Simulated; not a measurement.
# GaB2H3O at 3 levels of theory: results, times and hardware

GaB2H3O (SMILES BB[O][Ga]) has 7 atoms, and is taken here as neutral and with spin multiplicity 1. A run at the CCSD(T)/def2-TZVP level (159 basis functions) took 24 s, on 2 threads of an Intel Xeon Platinum 8375C (Ice Lake). Every run below took under a minute.

Neighbour distances: Ga–O 1.83 Å, B–O 1.35 Å, B–B 1.69 Å, B–H 1.21 to 1.23 Å. Single points, computed with an electronic-structure code. Hardware for each run: 2 threads of an Intel Xeon Platinum 8375C (Ice Lake).

| Method | Basis | Energy (hartree) | Correlation energy (hartree) | HOMO–LUMO gap (eV) | Dipole (D) | Wall time | Notes |
| --- | --- | --- | --- | --- | --- | --- | --- |
| PBE0 | def2-TZVPD (195 functions) | −2051.24565 | – | 5.27 | 2.18 | 4.2 s | also forces |
| CCSD(T) | def2-TZVP (159 functions) | −2049.98976 | −0.66963 | – | – | 24 s | 12 frozen orbitals |

No cost ratio is given, since the runs differ in settings.

Another geometry was used too. Neighbour distances: Ga–O 1.77 Å, B–O 1.35 Å, B–B 1.66 Å, B–H 1.17 to 1.20 Å. Single point, run with an electronic-structure code. Settings: def2-SVP (89 functions); no search from other starts. r²SCAN-D4 took 1.1 s on 2 threads of an Intel Xeon Platinum 8375C (Ice Lake). Result: energy −2051.17600 hartree, HOMO–LUMO gap 3.80 eV.

The CCSD(T)/def2-TZVP run was launched with `dft run input.yaml --threads 2 --pin off --max-ram 4350MiB --events-out events.jsonl --progress --plain --runs-dir runs`.

Each time is the wall time of a single run on a shared host, where other jobs can slow it. The times of the program are those of a development build of December 2026. Unless noted, its times include a search for a lower state from other starts. Results belong to these settings; their convergence is not shown here.
